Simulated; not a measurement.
# How long does r²SCAN take for C2H4AgAlO?

C2H4AgAlO has 9 atoms, and is taken here as neutral and with spin multiplicity 1. A run at the r²SCAN-D4/def2-SVP level (111 basis functions) took 2.4 s, on 2 threads of an Arm Neoverse V2.

Neighbour distances include: Ag–Al 3.02 Å, Ag–C 2.14 Å, Al–C 1.94 Å, C–O 1.16 to 1.28 Å. No bond of normal length joins C2H2AgAlO, H and H, which come within 0.85 Å. Single points, run with an electronic-structure code. Each run used 2 threads of an Arm Neoverse V2.
- r²SCAN-D4 (def2-SVP, 111 functions; no search from other starts; core potential): 2.4 s; energy −542.71312 hartree
- HF (STO-3G, 55 functions): 0.89 s; energy −5536.16307 hartree

No ratio is drawn from the two times, since the runs differ in settings.

The r²SCAN-D4/def2-SVP run was launched with `dft run input.yaml --threads 2 --pin off --max-ram 4350MiB --events-out events.jsonl --progress --plain --runs-dir runs`.

Times are wall-clock times, each measured once on a shared host, where other jobs can slow it. The times of the program are those of a development build of December 2026. Unless noted, its times include a search for a lower state from other starts. Results belong to these settings; their convergence is not shown here.
